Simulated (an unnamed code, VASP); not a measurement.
# How long does HSE06 take for TiTeSe?

The system is a slab of composition TiTeSe. A run at the HSE06 level (3 atoms, 6×6×1 k mesh) took 1.7 min in the unnamed code, on 4 threads of an Arm Neoverse V2.

Cell: 3 atoms, edges of 3.683, 3.683 and 30.763 Å, angles of 90°, 90° and 120°. Single points, computed with the unnamed code. Settings: no spin polarisation.

| Method | Basis | k mesh | Gap (eV) | Largest force (eV/Å) | Wall time | Hardware | Notes |
| --- | --- | --- | --- | --- | --- | --- | --- |
| PBE | PAW, 420 eV | 6×6×1 | none | 0.220 | 1.8 s | 4 threads, Arm Neoverse V2 | also forces and stress |
| r²SCAN | PAW, 500 eV | 6×6×1 | none | – | 63 s | 1 × NVIDIA H100 + 2 threads, AMD EPYC 7R13 (Zen 3) | also bands on a path and Wannier functions |
| r²SCAN | PAW, 500 eV | 12×12×1 | none | 0.003 | 11 s | 4 threads, AMD EPYC 7B13 (Zen 3) | also forces, stress and bands on a path |
| HSE06 | PAW, 420 eV | 6×6×1 | none | 0.205 | 1.7 min | 4 threads, Arm Neoverse V2 | also forces and stress |
| PBE0 | PAW, 420 eV | 6×6×1 | none | 0.225 | 6.0 min | 4 threads, Intel Xeon at 2.5 GHz (Skylake/Cascade Lake) | also forces, stress and fields on a grid |

On like hardware and at like settings, HSE06 took about 55 times as long as PBE. No ratio to PBE is drawn for r²SCAN (GPU), r²SCAN (CPU) or PBE0, since the runs differ in hardware and settings.

The cell is the same as above. Single points with forces and stress, run with VASP 6.6.1. Settings: a 6×6×1 k mesh; no spin polarisation. Each run used 1 MPI rank on an Intel Xeon.

| Method | Basis | Gap (eV) | Largest force (eV/Å) |
| --- | --- | --- | --- |
| PBE | PAW (Se, Te, Ti_sv), 400 eV | none | 0.235 |
| r²SCAN | PAW (Se, Te, Ti_sv), 440 eV | none | 0.084 |
| PBE0 | PAW (Se, Te, Ti_sv), 400 eV | none | 0.232 |

Another structure of this composition, at the start: 3 atoms, edges of 3.624, 3.624 and 31.281 Å, angles of 90°, 90° and 120°. Relaxations of the atoms and part of the cell, computed with the unnamed code. Further output: fields on a grid. Settings: a 12×12×1 k mesh; no spin polarisation. Each run used 4 threads of an AMD EPYC 9R45 (Zen 5).

| Method | Basis | Gap (eV) | Wall time |
| --- | --- | --- | --- |
| LDA | PAW, 420 eV | none | 7.6 s |
| r²SCAN | PAW, 500 eV | 0.49 | 18 s |

No ratio is drawn from the two times, since the runs differ in settings.

Another structure of this composition, at the start: 3 atoms, edges of 3.632, 3.632 and 31.281 Å, angles of 90°, 90° and 120°. Relaxation of the atoms and part of the cell, run with the unnamed code. Settings: plane waves to 420 eV with PAW; a 6×6×1 k mesh; no spin polarisation. HSE06 took 3.0 min on 4 threads of an AMD EPYC 9R45 (Zen 5). Result: gap 0.97 eV.

The HSE06 (single point) run was launched with `dft run input.yaml --threads 4 --pin off --max-ram 4608MiB --backend cpu --events-out ev --progress --plain --runs-dir out`.

Each time is the wall time of a single run on a host shared with other jobs, which makes it rough. Other jobs may have used the GPU too. The times of the unnamed code are those of a development build of December 2026. Gaps lie between the cell's highest filled and lowest empty level on the k mesh. Results belong to these settings; their convergence is not shown here.
